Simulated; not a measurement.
# The cost of calculations on C2H8AlBSi

C2H8AlBSi (SMILES C[Si]1([AlH2])BC1) has 13 atoms, and is taken here as neutral and with spin multiplicity 1. A geometry optimisation at the PBE0-D4/def2-mTZVP level (125 basis functions) needed 76 s, on 2 threads of an Intel Xeon Platinum 8488C (Sapphire Rapids). Every run below took under five minutes.

Neighbour distances at the start include: Al–Si 2.33 Å, Si–C 1.80 to 1.81 Å, B–Si 2.04 Å, B–C 1.56 Å. Geometry optimisations, run with an electronic-structure code.
- PBE-D4 (def2-SVP, 118 functions): 34 s on 4 threads of an Arm Neoverse V1; energy −637.04943 hartree, dipole 1.95 D
- PBE0-D4 (def2-mTZVP, 125 functions): 76 s on 2 threads of an Intel Xeon Platinum 8488C (Sapphire Rapids); energy −637.39040 hartree, dipole 1.28 D

No cost ratio is given, since the runs differ in hardware and settings.

The PBE0-D4/def2-mTZVP run was launched with `dft run input.yaml --threads 2 --pin off --max-ram 3072MiB --backend cpu --events-out ev --progress --plain --runs-dir out`.

Each time is the wall time of a single run on a shared host, where other jobs can slow it. The times of the program are those of a development build of December 2026. Unless noted, its times include a search for a lower state from other starts. Results belong to these settings; their convergence is not shown here.
